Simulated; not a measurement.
# SrMg2Sb2: results and run times by method

The system is a crystal of composition SrMg2Sb2. A run at the HSE06 level (5 atoms, 6×6×2 k mesh) needed 1.8 min, on one NVIDIA H100 GPU and 2 threads of an AMD EPYC 7R13 (Zen 3). Every run below took under five minutes.

Cell: 5 atoms, space group P-3m1, edges of 4.724, 4.724 and 7.862 Å, angles of 90°, 90° and 120°, 30.39 Å³ per atom. Single points with forces, stress and bands on a path, computed with an electronic-structure code. Settings: no spin polarisation.
- PBE (plane waves to 420 eV with PAW; 6×6×4 mesh): 6.0 s on 2 threads of an AMD EPYC 7R13 (Zen 3); gap 0.99 eV, pressure 0.6 GPa, largest force 0.105 eV/Å
- r²SCAN (plane waves to 500 eV with PAW; 6×6×4 mesh): 6.0 s on 2 threads of an AMD EPYC 7R13 (Zen 3); gap 1.36 eV, pressure 0.0 GPa, largest force 0.001 eV/Å
- HSE06 (plane waves to 420 eV with PAW; 6×6×2 mesh): 1.8 min on one NVIDIA H100 GPU and 2 threads of an AMD EPYC 7R13 (Zen 3); gap 1.51 eV, pressure −0.1 GPa, largest force 0.010 eV/Å
- PBE0 (plane waves to 420 eV with PAW; 6×6×2 mesh; also fields on a grid): 2.0 min on one NVIDIA H100 GPU and 2 threads of an AMD EPYC 7R13 (Zen 3); gap 2.12 eV, pressure −0.1 GPa, largest force 0.009 eV/Å

No ratio to PBE is drawn for r²SCAN, HSE06 or PBE0, since the runs differ in hardware or settings.

Starting cell: 5 atoms, space group P-3m1, edges of 4.748, 4.748 and 7.876 Å, angles of 90°, 90° and 120°, 30.75 Å³ per atom. Relaxations of cell and atoms, computed with an electronic-structure code. Settings: a 6×6×4 k mesh; no spin polarisation. Each run used 2 threads of an AMD EPYC 7R13 (Zen 3).
- PBEsol (plane waves to 420 eV with PAW): 8.3 s; relaxed volume 29.61 Å³/atom, gap 0.88 eV
- r²SCAN (plane waves to 500 eV with PAW): 20 s; relaxed volume 30.39 Å³/atom, gap 1.36 eV

No ratio is drawn from the two times, since the runs differ in settings.

The r²SCAN (relaxation) run was launched with `dft run input.yaml --threads 2 --pin off --max-ram 20275MiB --backend cpu --events-out ev --progress --plain --runs-dir out`.

Times are wall-clock times, each measured once on a host shared with other jobs, which makes it rough. Other jobs may have used the GPU too. The times of the program are those of a development build of December 2026. Gaps are read on the k mesh, which can miss the band edges. Results belong to these settings; their convergence is not shown here.
